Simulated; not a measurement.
# What LDA and CCSD(T) cost for C2H2FNO2

C2H2FNO2 (SMILES OC1(O)N=C1F) has 8 atoms, and is taken here as neutral and with spin multiplicity 1. A run at the CCSD(T)/def2-TZVPP level (214 basis functions) finished in 2.1 min, on 4 threads of an Arm Neoverse V1. Every run below took under five minutes.

Neighbour distances include: C–F 1.31 Å, C–O 1.35 to 1.37 Å, C–N 1.25 to 1.54 Å, C–C 1.41 Å. Single points, computed with an electronic-structure code. Each one ran with 4 threads of an Arm Neoverse V1.

| Method | Basis | Energy (hartree) | Correlation energy (hartree) | HOMO–LUMO gap (eV) | Dipole (D) | Wall time | Notes |
| --- | --- | --- | --- | --- | --- | --- | --- |
| LDA | def2-TZVPP (214 functions) | −379.72708 | – | 4.79 | – | 0.95 s |  |
| revPBE-D4 | def2-TZVPP (214 functions) | −382.45051 | – | 4.91 | – | 1.5 s |  |
| B97M-V | def2-TZVPP (214 functions) | −382.45274 | – | 5.62 | – | 5.5 s |  |
| r²SCAN-D4 | def2-TZVPP (214 functions) | −382.35962 | – | 5.37 | 1.89 | 3.3 s | also forces |
| CAM-B3LYP-D4 | def2-TZVPP (214 functions) | −382.41373 | – | 10.14 | – | 2.4 s |  |
| HSE06-D4 | def2-TZVPP (214 functions) | −382.12758 | – | 6.68 | – | 2.3 s |  |
| PBE0-D4 | def2-TZVPP (214 functions) | −382.14475 | – | 7.48 | – | 2.1 s |  |
| PBE-QIDH | def2-TZVPP (214 functions) | −382.08088 | – | – | – | 4.1 s | 6 frozen orbitals |
| MP2 | def2-QZVPP (402 functions) | −381.92637 | −1.32206 | – | – | 17 s | 6 frozen orbitals |
| RPA@PBE | def2-TZVPP (214 functions) | −382.35963 | −1.84290 | – | – | 4.2 s | 6 frozen orbitals |
| CCSD(T) | def2-TZVPP (214 functions) | −381.86761 | −1.28010 | – | – | 2.1 min | 6 frozen orbitals |

With matching settings and hardware, PBE-QIDH/def2-TZVPP took about 2.7 times as long as revPBE-D4/def2-TZVPP, RPA@PBE/def2-TZVPP about 2.8 times and CCSD(T)/def2-TZVPP about 82 times. No ratio to revPBE-D4/def2-TZVPP is drawn for r²SCAN-D4/def2-TZVPP or MP2/def2-QZVPP, since the runs differ in settings.

The CCSD(T)/def2-TZVPP run was launched with `dft run in.yaml --threads 4 --pin off --events-out ev --progress --plain --max-ram 10444MiB`.

Each time is the wall time of a single run on a shared host, where other jobs can slow it. The times of the program are those of a development build of December 2026. Unless noted, its times include a search for a lower state from other starts. The results hold for the settings shown, and need not be converged.
